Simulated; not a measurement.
CH7FO2SiSn at 8 levels of theory: results, times and hardware

CH7FO2SiSn (SMILES C[O][SnH]([F])[O][SiH3]) has 13 atoms, and is taken here as neutral and with spin multiplicity 1. A run at the CCSD(T)/def2-TZVPP level (314 basis functions) needed 18 s, on one NVIDIA H100 GPU and 2 threads of an AMD EPYC 7R13 (Zen 3). Every run below took under a minute.

Neighbour distances include: Sn–F 1.91 Å, Sn–O 1.93 Å, Si–O 1.64 Å, C–O 1.41 Å. Single points, run with an electronic-structure code. Settings: core potential. Each run used one NVIDIA H100 GPU and 2 threads of an AMD EPYC 7R13 (Zen 3).

Method     Basis                       Energy (hartree)  Correlation energy (hartree)  HOMO–LUMO gap (eV)  Dipole (D)  Wall time  Notes
PBE-D4     def2-TZVPP (314 functions)  −796.16194        –                             4.41                1.40        4.0 s      also forces
r²SCAN-D4  def2-TZVPP (314 functions)  −796.54379        –                             5.03                1.44        4.9 s      also forces
B3LYP-D4   def2-TZVPP (314 functions)  −796.74324        –                             6.43                1.41        6.5 s      also forces
PBE0-D4    def2-TZVPP (314 functions)  −796.20488        –                             7.01                –           4.8 s
ωB97X-V    def2-TZVPP (314 functions)  −796.46967        –                             11.69               –           9.5 s
B2PLYP     def2-TZVPP (314 functions)  −796.11128        –                             –                   –           6.5 s      13 frozen orbitals
MP2        def2-QZVPP (590 functions)  −795.30050        −1.64529                      –                   –           8.6 s      13 frozen orbitals
CCSD(T)    def2-TZVPP (314 functions)  −795.04974        −1.42217                      –                   –           18 s       13 frozen orbitals

No ratio to PBE-D4/def2-TZVPP is drawn for the higher levels, because of different settings or a GPU on a shared host.

The CCSD(T)/def2-TZVPP run was launched with:
    dft run in.yaml --threads 2 --pin off --events-out ev --progress --plain --max-ram 22528MiB --backend cuda --devices 0, --max-vram 18GiB

Times are wall-clock times, each measured once on a host shared with other jobs, which makes it rough. Other jobs may have used the GPU too. The program was a development build of December 2026, and later builds may differ in speed. Unless noted, its times include a search for a lower state from other starts. The results hold for the settings shown, and need not be converged.
